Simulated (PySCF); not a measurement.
# The cost of calculations on C5H6O3

C5H6O3 (SMILES CC(=O)OC=CC=O) has 14 atoms, and is taken here as neutral and with spin multiplicity 1. An NMR calculation at the CAM-B3LYP/pcSseg-1 level (166 basis functions) needed 75 s in PySCF, on 1 thread of an Intel Xeon at 2.5 GHz.

Neighbour distances: C–O 1.20 to 1.37 Å, C–C 1.34 to 1.50 Å, C–H 1.08 to 1.11 Å. NMR calculations, computed with PySCF 2.14.0 (with in-house routines). Settings: pcSseg-1 (166 functions); density fitting. Each one ran with 1 thread of an Intel Xeon at 2.5 GHz.
- B97-D (continuum solvent, acetone): 51 s; mean C shielding 52.7 ppm, mean H shielding 26.45 ppm, HOMO–LUMO gap 3.22 eV
- CAM-B3LYP (continuum solvent, methanol): 75 s; mean C shielding 47.4 ppm, mean H shielding 26.36 ppm, HOMO–LUMO gap 8.40 eV

No ratio is drawn from the two times, since the runs differ in settings.

Each time is the wall time of a single run on a shared host, where other jobs can slow it. Results belong to these settings; their convergence is not shown here.
